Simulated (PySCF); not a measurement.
# ZrH2SCl4 at 9 levels of theory: results, times and hardware

ZrH2SCl4 has 8 atoms, and is taken here as neutral and with spin multiplicity 1. A run at the CCSD(T)/def2-SVP level (131 basis functions) took 5.4 min in PySCF, on 2 threads of an Intel Xeon Platinum 8259CL (Cascade Lake). Every run below took under ten minutes.

Neighbour distances: Zr–Cl 2.33 to 2.35 Å, Zr–S 2.92 Å, S–H 1.34 Å. Single points, computed with PySCF 2.14.0. Settings: density fitting; core potential. Hardware for each run: 2 threads of an Intel Xeon Platinum 8259CL (Cascade Lake).

| Method | Basis | Energy (hartree) | Correlation energy (hartree) | HOMO–LUMO gap (eV) | Dipole (D) | Wall time | Notes |
| --- | --- | --- | --- | --- | --- | --- | --- |
| PBE-D4 | def2-TZVPP (294 functions) | −2286.76101 | – | 4.24 | 3.61 | 47 s |  |
| SVWN5 | def2-TZVPP (294 functions) | −2280.26025 | – | 4.15 | 3.64 | 35 s |  |
| r²SCAN-D4 | def2-TZVPP (294 functions) | −2287.54780 | – | 4.68 | 3.75 | 60 s |  |
| B3LYP-D4 | def2-TZVPP (294 functions) | −2287.77299 | – | 5.86 | 3.72 | 32 s |  |
| PBE0-D4 | def2-TZVPP (294 functions) | −2286.91336 | – | 6.30 | 3.79 | 33 s |  |
| ωB97M-V | def2-TZVPP (294 functions) | −2287.46265 | – | 10.49 | 3.80 | 2.2 min |  |
| PBE-QIDH | def2-TZVPP (294 functions) | −2286.43166 | – | – | – | 32 s | 25 frozen orbitals |
| MP2 | def2-TZVPP (294 functions) | −2284.93798 | −1.30049 | – | – | 13 s | 25 frozen orbitals |
| CCSD(T) | def2-SVP (131 functions) | −2283.86992 | −1.00813 | – | – | 5.4 min | 25 frozen orbitals |

With matching settings and hardware, ωB97M-V/def2-TZVPP took about 2.8 times as long as PBE-D4/def2-TZVPP, PBE-QIDH/def2-TZVPP about 0.66 times and MP2/def2-TZVPP about 0.27 times. A ratio under one can come from fewer iterations or a quieter host. No ratio to PBE-D4/def2-TZVPP is drawn for CCSD(T)/def2-SVP, since the runs differ in settings.

The CCSD(T)/def2-SVP run was launched with `python input.py`.

Times are wall-clock times, each measured once on a shared host, where other jobs can slow it. The results hold for the settings shown, and need not be converged.
